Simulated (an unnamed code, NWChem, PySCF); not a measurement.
The cost of calculations on CH3BFNS

CH3BFNS (SMILES N=C(F)BS) has 8 atoms, and is taken here as neutral and with spin multiplicity 1. A run at the CCSD(T)/def2-TZVPP level (208 basis functions) needed 1.8 min in the unnamed code, on 2 threads of an Arm Neoverse V1.

Neighbour distances include: B–S 1.76 Å, C–F 1.35 Å, C–N 1.25 Å, B–C 1.58 Å. Single points, run with the unnamed code. Each run used 2 threads of an Arm Neoverse V1.

Method        Basis                       Energy (hartree)  Correlation energy (hartree)  HOMO–LUMO gap (eV)  Dipole (D)  Wall time  Notes
LDA           def2-TZVPP (208 functions)  −614.57796        –                             3.92                –           1.5 s
BLYP-D4       def2-TZVPP (208 functions)  −617.63118        –                             3.98                –           2.7 s
B97M-V        def2-TZVPP (208 functions)  −617.53123        –                             4.50                –           11 s
r²SCAN-D4     def2-TZVPP (208 functions)  −617.52900        –                             4.41                0.62        6.0 s      also forces
CAM-B3LYP-D4  def2-TZVPP (208 functions)  −617.59581        –                             8.49                –           3.9 s
HSE06-D4      def2-TZVPP (208 functions)  −617.27133        –                             5.28                –           3.8 s
PBE0-D4       def2-TZVPP (208 functions)  −617.28960        –                             6.06                –           3.4 s
PBE-QIDH      def2-TZVPP (208 functions)  −617.16443        –                             –                   –           6.5 s      9 frozen orbitals
MP2           def2-QZVPP (388 functions)  −616.80089        −0.94712                      –                   –           22 s       9 frozen orbitals
RPA@PBE       def2-TZVPP (208 functions)  −617.17867        −1.40712                      –                   –           6.5 s      9 frozen orbitals
CCSD(T)       def2-TZVPP (208 functions)  −616.78299        −0.94949                      –                   –           1.8 min    9 frozen orbitals

At the same numerical settings on the same kind of machine, PBE-QIDH/def2-TZVPP took about 4.3 times as long as LDA/def2-TZVPP, RPA@PBE/def2-TZVPP about 4.3 times and CCSD(T)/def2-TZVPP about 70 times. No ratio to LDA/def2-TZVPP is drawn for r²SCAN-D4/def2-TZVPP or MP2/def2-QZVPP, since the runs differ in settings.

Neighbour distances include: B–S 1.76 Å, C–F 1.35 Å, C–N 1.25 Å, B–C 1.58 Å. Single points, computed with PySCF 2.14.0. Each one ran with 1 thread of an Intel Xeon at 2.5 GHz (Skylake/Cascade Lake).

Method     Basis                      Energy (hartree)  HOMO–LUMO gap (eV)  Dipole (D)  Notes
SVWN5      6-311+G** (136 functions)  −614.56312        3.92                0.79        also forces
CAM-B3LYP  6-311+G** (136 functions)  −617.55966        8.43                0.68        also forces
B2PLYP     def2-SVPD (134 functions)  −616.96054        –                   –           9 frozen orbitals

No ratio to SVWN5/6-311+G** is drawn for CAM-B3LYP/6-311+G** or B2PLYP/def2-SVPD, because of different settings or possibly different loads on the hosts. A busy host probably lengthened the run of B2PLYP/def2-SVPD.

The geometry is the same as just above. Single points, run with NWChem 7.3.0. Each run used 1 thread of an Intel Xeon Platinum 8488C (Sapphire Rapids).

Method  Basis                      Energy (hartree)  HOMO–LUMO gap (eV)  Dipole (D)  Notes
PBE     6-31+G* (100 functions)    −617.12499        4.02                0.79        also forces
HF      def2-SVP (89 functions)    −615.43529        12.40               0.74        also forces
PBE0    def2-SVP (89 functions)    −616.89233        6.16                0.85        also forces
B2PLYP  def2-SVPD (134 functions)  −616.96054        –                   –           9 frozen orbitals

No ratio to PBE/6-31+G* is drawn for PBE0/def2-SVP or B2PLYP/def2-SVPD, since the runs differ in settings.

The CCSD(T)/def2-TZVPP run was launched with:
    dft run in.yaml --threads 2 --pin off --events-out ev --progress --plain --max-ram 4352MiB

Times are wall-clock times, each measured once on a shared host, where other jobs can slow it. The times of the unnamed code are those of a development build of December 2026. Unless noted, its times include a search for a lower state from other starts. The results hold for the settings shown, and need not be converged.
